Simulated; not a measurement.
# Si2TeClF at 2 levels of theory: results, times and hardware

Si2TeClF (SMILES F[Si]#[Si][Te]Cl) has 5 atoms, and is taken here as neutral and with spin multiplicity 1. A run at the r²SCAN-D4/def2-SVP level (94 basis functions) needed 4.2 s, on 1 thread of an AMD EPYC 7R43 (Zen 3). Every run below took under ten seconds.

Neighbour distances: Te–Cl 2.42 Å, Si–Te 2.50 Å, Si–Si 2.31 Å, Si–F 1.67 Å. Single points, run with an electronic-structure code. Hardware for each run: 1 thread of an AMD EPYC 7R43 (Zen 3).

| Method | Basis | Energy (hartree) | HOMO–LUMO gap (eV) | Wall time | Notes |
| --- | --- | --- | --- | --- | --- |
| r²SCAN-D4 | def2-SVP (94 functions) | −1406.63148 | 1.41 | 4.2 s | no search from other starts; core potential |
| HF | STO-3G (59 functions) | −7670.94241 | – | 1.8 s |  |

No ratio is drawn from the two times, since the runs differ in settings.

The r²SCAN-D4/def2-SVP run was launched with `dft run input.yaml --threads 1 --pin off --max-ram 2610MiB --events-out events.jsonl --progress --plain --runs-dir runs`.

Each time is the wall time of a single run on a host shared with other jobs, which makes it rough. The times of the program are those of a development build of December 2026. Unless noted, its times include a search for a lower state from other starts. The results hold for the settings shown, and need not be converged.
